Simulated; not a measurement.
How long does CCSDT(Q) take for AgB?

AgB has 2 atoms, and is taken here with a charge of +1 and with spin multiplicity 2. A run at the CCSDT(Q)/def2-TZVPP level (87 basis functions) needed 35 s, on one NVIDIA H100 GPU and 2 threads of an AMD EPYC 7R13 (Zen 3).

Neighbour distances: Ag–B 2.08 Å. Single points, run with an electronic-structure code. Settings: def2-TZVPP (87 functions); unrestricted; core potential.

Method    Energy (hartree)  Correlation energy (hartree)  Wall time  Hardware                                            Notes
PBE       −171.39463        –                             3.3 s      1 thread, AMD EPYC 7R13 (Zen 3)
B97M-V    −171.42489        –                             12 s       1 thread, AMD EPYC 7R13 (Zen 3)
r²SCAN    −171.45645        –                             3.6 s      1 thread, AMD EPYC 7R13 (Zen 3)                     also forces
HF        −170.44425        –                             6.0 s      1 thread, AMD EPYC 7R13 (Zen 3)
B3LYP     −171.47958        –                             3.9 s      1 thread, AMD EPYC 7R13 (Zen 3)
PBE0      −171.38057        –                             3.5 s      1 thread, AMD EPYC 7R13 (Zen 3)                     also forces
ωB97M-V   −171.34991        –                             9.5 s      1 thread, AMD EPYC 7R13 (Zen 3)                     also forces
B2PLYP    −171.23309        –                             6.0 s      1 thread, AMD EPYC 7R13 (Zen 3)                     5 frozen orbitals
RPA@PBE   −171.02687        −0.62315                      5.5 s      1 thread, AMD EPYC 7R13 (Zen 3)                     5 frozen orbitals
CCSD(T)   −170.87716        −0.43289                      6.0 s      1 × NVIDIA H100 + 2 threads, AMD EPYC 7R13 (Zen 3)  5 frozen orbitals; also forces
CCSDT(Q)  −170.87741        −0.43314                      35 s       1 × NVIDIA H100 + 2 threads, AMD EPYC 7R13 (Zen 3)  5 frozen orbitals

No ratio to PBE is drawn for the higher levels, because of different hardware or settings or searches for a lower state. CCSDT(Q) lies 0.25 millihartree below CCSD(T). A busy host probably lengthened several of these runs.

The CCSDT(Q) run was launched with:
    dft run in.yaml --threads 2 --pin off --events-out ev --progress --plain --max-ram 16896MiB --backend cuda --devices 0, --max-vram 18GiB

Each time is the wall time of a single run on a host shared with other jobs, which makes it rough. Other jobs may have used the GPU too. The times of the program are those of a development build of December 2026. Unless noted, its times include a search for a lower state from other starts. The results hold for the settings shown, and need not be converged.
